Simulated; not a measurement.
# The cost of calculations on C4H4BClN2

C4H4BClN2 (SMILES Bc1nccc(Cl)n1) has 12 atoms, and is taken here as neutral and with spin multiplicity 1. A run at the CCSD(T)/def2-SVP level (136 basis functions) finished in 13 s, on 2 threads of an Intel Xeon 6975P-C (Granite Rapids). Every run below took under a minute.

Neighbour distances include: C–Cl 1.73 Å, C–N 1.31 to 1.35 Å, C–C 1.39 to 1.40 Å, B–C 1.57 Å. Single points, computed with an electronic-structure code. Each one ran with 2 threads of an Intel Xeon 6975P-C (Granite Rapids).

| Method | Basis | Energy (hartree) | Correlation energy (hartree) | Wall time | Notes |
| --- | --- | --- | --- | --- | --- |
| MP2 | def2-TZVPP (315 functions) | −748.25830 | −1.28904 | 9.3 s | 12 frozen orbitals |
| CCSD(T) | def2-SVP (136 functions) | −747.61308 | −1.12623 | 13 s | 12 frozen orbitals |

No cost ratio is given, since the runs differ in settings.

Another geometry was used too. Neighbour distances include: C–Cl 1.72 Å, C–N 1.31 to 1.34 Å, C–C 1.39 Å, B–C 1.57 Å. Single point, computed with an electronic-structure code. Settings: def2-SVP (136 functions); no search from other starts. r²SCAN-D4 took 1.5 s on 2 threads of an Intel Xeon 6975P-C (Granite Rapids). Result: energy −748.79309 hartree, HOMO–LUMO gap 2.86 eV.

The CCSD(T)/def2-SVP run was launched with `dft run input.yaml --threads 2 --pin off --max-ram 5220MiB --events-out events.jsonl --progress --plain --runs-dir runs`.

Each time is the wall time of a single run on a host shared with other jobs, which makes it rough. The program was a development build of December 2026, and later builds may differ in speed. Unless noted, its times include a search for a lower state from other starts. The results hold for the settings shown, and need not be converged.
